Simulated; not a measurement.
What PBE and MP2 cost for Co2Si5

Co2Si5 has 7 atoms, and is taken here as neutral and with spin multiplicity 5, which need not be its ground state. A run at the MP2/def2-TZVP level (275 basis functions) needed 74 s, on 4 threads of an Arm Neoverse V2, building on an earlier run.

Neighbour distances: Co–Co 2.51 Å, Co–Si 2.25 to 2.41 Å, Si–Si 2.36 to 2.55 Å. Single points, run with an electronic-structure code. Settings: unrestricted; no search from other starts. Each one ran with 4 threads of an Arm Neoverse V2.

Method      Basis                      Energy (hartree)  Correlation energy (hartree)  Wall time  Notes
LDA         def2-TZVP (275 functions)  −4202.37203       –                             9.0 s      started from an earlier run
PBE-D4      def2-TZVP (275 functions)  −4211.99061       –                             17 s       started from an earlier run
r²SCAN-D4   def2-TZVP (275 functions)  −4212.96473       –                             1.8 min    started from an earlier run
HF          STO-3G (81 functions)      −4160.81528       –                             7.5 s
PBE0-D4     def2-TZVP (275 functions)  −4212.00812       –                             68 s       started from an earlier run
r²SCANh-D4  def2-TZVP (275 functions)  −4212.88284       –                             2.5 min    started from an earlier run
MP2         def2-TZVP (275 functions)  −4209.00647       −1.81177                      74 s       35 frozen orbitals; started from an earlier run

No ratio to PBE-D4/def2-TZVP is drawn for the higher levels, because of a start from an earlier run. ⟨S²⟩ of the unrestricted determinant reaches 10.24, against 6.00 for a pure spin state.

The MP2/def2-TZVP run was launched with:
    dft run in.yaml --threads 4 --pin off --events-out ev --progress --plain --max-ram 4787MiB

Each time is the wall time of a single run on a shared host, where other jobs can slow it. The times of the program are those of a development build of December 2026. The results hold for the settings shown, and need not be converged.
